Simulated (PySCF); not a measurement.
Pb2Cl8: results and run times by method

Pb2Cl8 has 10 atoms, and is taken here as neutral and with spin multiplicity 1. A run at the B3LYP level (196 basis functions) took 20 s in PySCF, on 4 threads of an Arm Neoverse V2, building on an earlier run.

Neighbour distances: Pb–Cl 2.41 to 2.66 Å. Single points with forces, run with PySCF 2.14.0. Settings: Pb def2-SVP with ECP60, Cl def2-SVP (196 functions); density fitting; started from an earlier run. Each run used 4 threads of an Arm Neoverse V2.

Method     Energy (hartree)  HOMO–LUMO gap (eV)  Dipole (D)  Wall time
BLYP       −4066.29954       1.76                0.03        13 s
revPBE     −4065.86328       1.82                0.03        12 s
B3LYP      −4066.62198       3.29                0.02        20 s
CAM-B3LYP  −4066.40643       5.95                0.07        31 s

No ratio to BLYP is drawn for B3LYP or CAM-B3LYP, because of a start from an earlier run.

The B3LYP run was launched with:
    OMP_NUM_THREADS=4 python run.py

Times are wall-clock times, each measured once on a shared host, where other jobs can slow it. Results belong to these settings; their convergence is not shown here.
